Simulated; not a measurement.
# What HF and r²SCAN cost for CH3BFSn

CH3BFSn (SMILES [CH2][BH][Sn][F]) has 7 atoms, and is taken here as neutral and with spin multiplicity 2. A run at the r²SCAN-D4/def2-SVP level (83 basis functions) needed 3.6 s, on 2 threads of an Arm Neoverse V2. Every run below took under ten seconds.

Neighbour distances include: Sn–F 2.07 Å, B–Sn 2.37 Å, B–C 1.43 Å, C–H 1.08 to 1.09 Å. Single points, computed with an electronic-structure code. Settings: unrestricted. Each run used 2 threads of an Arm Neoverse V2.

| Method | Basis | Energy (hartree) | Wall time | Notes |
| --- | --- | --- | --- | --- |
| r²SCAN-D4 | def2-SVP (83 functions) | −378.72454 | 3.6 s | no search from other starts; core potential |
| HF | STO-3G (45 functions) | −6124.72463 | 2.8 s |  |

No ratio is drawn from the two times, since the runs differ in settings. ⟨S²⟩ of the unrestricted determinant reaches 1.23, against 0.75 for a pure spin state.

The r²SCAN-D4/def2-SVP run was launched with `dft run input.yaml --threads 2 --pin off --max-ram 4350MiB --events-out events.jsonl --progress --plain --runs-dir runs`.

Each time is the wall time of a single run on a host shared with other jobs, which makes it rough. The program was a development build of December 2026, and later builds may differ in speed. Unless noted, its times include a search for a lower state from other starts. Results belong to these settings; their convergence is not shown here.
